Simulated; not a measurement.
CH4FNO2W at 2 levels of theory: results, times and hardware

CH4FNO2W has 10 atoms, and is taken here as neutral and with spin multiplicity 1. A run at the CCSD(T)/def2-SVP level (122 basis functions) finished in 44 s, on 2 threads of an Arm Neoverse V1.

Neighbour distances include: W–F 1.88 Å, W–O 1.86 to 1.89 Å, W–N 1.66 Å, C–O 1.40 Å. Single points, run with an electronic-structure code. Settings: core potential. Each run used 2 threads of an Arm Neoverse V1.

Method   Basis                       Energy (hartree)  Correlation energy (hartree)  Wall time  Notes
MP2      def2-TZVPP (267 functions)  −412.09765        −1.62918                      11 s       5 frozen orbitals
CCSD(T)  def2-SVP (122 functions)    −411.28094        −1.27074                      44 s       5 frozen orbitals

No ratio is drawn from the two times, since the runs differ in settings.

The CCSD(T)/def2-SVP run was launched with:
    dft run input.yaml --threads 2 --pin off --max-ram 5220MiB --events-out events.jsonl --progress --plain --runs-dir runs

Times are wall-clock times, each measured once on a host shared with other jobs, which makes it rough. The times of the program are those of a development build of December 2026. Unless noted, its times include a search for a lower state from other starts. The results hold for the settings shown, and need not be converged.
